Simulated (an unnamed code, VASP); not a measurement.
# How long does r²SCAN take for H20O10?

The system is a disordered cell of composition H20O10. A relaxation of the atoms at the r²SCAN-D3(BJ) level (30 atoms, 1×1×1 k mesh) took 2.4 min in the unnamed code, on 1 thread of an Arm Neoverse V2.

Starting cell: 30 atoms, edges of 6.463 Å, angles of 90°, 9.00 Å³ per atom. Relaxation of the atoms, computed with the unnamed code. Settings: plane waves to 500 eV with PAW; a 1×1×1 k mesh; no spin polarisation. r²SCAN-D3(BJ) took 2.4 min on 1 thread of an Arm Neoverse V2. Result: gap 5.43 eV.

Another structure of this composition: 30 atoms, edges of 6.694 Å, angles of 90°, 10.00 Å³ per atom. Single point with forces and stress, computed with VASP 6.6.1. Settings: plane waves to 520 eV with PAW (H, O); a 1×1×1 k mesh; no spin polarisation; PBE. Result: pressure 0.2 GPa, largest force 0.153 eV/Å.

A busy host probably lengthened the run of PBE.

The r²SCAN-D3(BJ) run was launched with `dft run input.yaml --threads 1 --pin off --max-ram 3072MiB --backend cpu --events-out ev --progress --plain --runs-dir out`.

Each time is the wall time of a single run on a shared host, where other jobs can slow it. The times of the unnamed code are those of a development build of December 2026. Gaps lie between the cell's highest filled and lowest empty level on the k mesh. The 1×1×1 mesh is coarse, and a denser one would cost more. Results belong to these settings; their convergence is not shown here.
